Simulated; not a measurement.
# Ca2TiO4 at 2 levels of theory: results, times and hardware

The system is a crystal of composition Ca2TiO4. A relaxation of cell and atoms at the r²SCAN+rVV10 level (7 atoms, 6×6×6 k mesh) needed 43 s, on 4 threads of an Arm Neoverse V1.

Starting cell: 7 atoms, space group I-42m, edges of 5.646 Å, angles of 121.5°, 121.5° and 87.4°, 17.74 Å³ per atom. Relaxation of cell and atoms, run with an electronic-structure code. Settings: plane waves to 500 eV with PAW; a 6×6×6 k mesh; no spin polarisation. r²SCAN+rVV10 took 43 s on 4 threads of an Arm Neoverse V1. Result: relaxed volume 17.73 Å³/atom, gap 4.55 eV.

Starting cell: 7 atoms, space group P1, edges of 5.710, 5.552 and 5.595 Å, angles of 119.5°, 122.3° and 88.5°, 17.64 Å³ per atom. Relaxation of cell and atoms, computed with an electronic-structure code. Settings: plane waves to 420 eV with PAW; a 4×4×4 k mesh; no spin polarisation. PBEsol took 31 s on 4 threads of an Arm Neoverse V1. Result: relaxed volume 17.74 Å³/atom, gap 4.13 eV.

The r²SCAN+rVV10 run was launched with `dft run input.yaml --threads 4 --pin off --max-ram 4608MiB --backend cpu --events-out ev --progress --plain --runs-dir out`.

Each time is the wall time of a single run on a host shared with other jobs, which makes it rough. The program was a development build of December 2026, and later builds may differ in speed. Gaps are read on the k mesh, which can miss the band edges. Results belong to these settings; their convergence is not shown here.
